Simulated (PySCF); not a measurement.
# C3H6BBrSi at 5 levels of theory: results, times and hardware

C3H6BBrSi (SMILES C#CB(Br)C[SiH3]) has 12 atoms, and is taken here as neutral and with spin multiplicity 1. An NMR calculation at the B3LYP/pcSseg-1 level (163 basis functions) took 18 s in PySCF, on 1 thread of an Arm Neoverse V2. Every run below took under a minute.

Neighbour distances include: B–Br 1.92 Å, Si–C 1.90 Å, C–C 1.22 Å, B–C 1.52 to 1.55 Å. NMR calculations, computed with PySCF 2.14.0 (with in-house routines). Settings: pcSseg-1 (163 functions); density fitting. Each one ran with 1 thread of an Arm Neoverse V2.
- KT2: 22 s; mean C shielding 109.1 ppm, mean H shielding 27.84 ppm, HOMO–LUMO gap 3.94 eV
- PBE: 22 s; mean C shielding 100.5 ppm, mean H shielding 27.85 ppm, HOMO–LUMO gap 3.89 eV
- B3LYP: 18 s; mean C shielding 101.1 ppm, mean H shielding 28.19 ppm, HOMO–LUMO gap 5.57 eV
- PBE0: 16 s; mean C shielding 105.4 ppm, mean H shielding 27.98 ppm, HOMO–LUMO gap 6.00 eV
- ωB97X-D: 25 s; mean C shielding 107.1 ppm, mean H shielding 28.17 ppm, HOMO–LUMO gap 9.64 eV

At the same numerical settings on the same kind of machine, PBE0 took about 0.76 times as long as PBE. A ratio under one can come from fewer iterations or a quieter host.

Each time is the wall time of a single run on a host shared with other jobs, which makes it rough. Results belong to these settings; their convergence is not shown here.
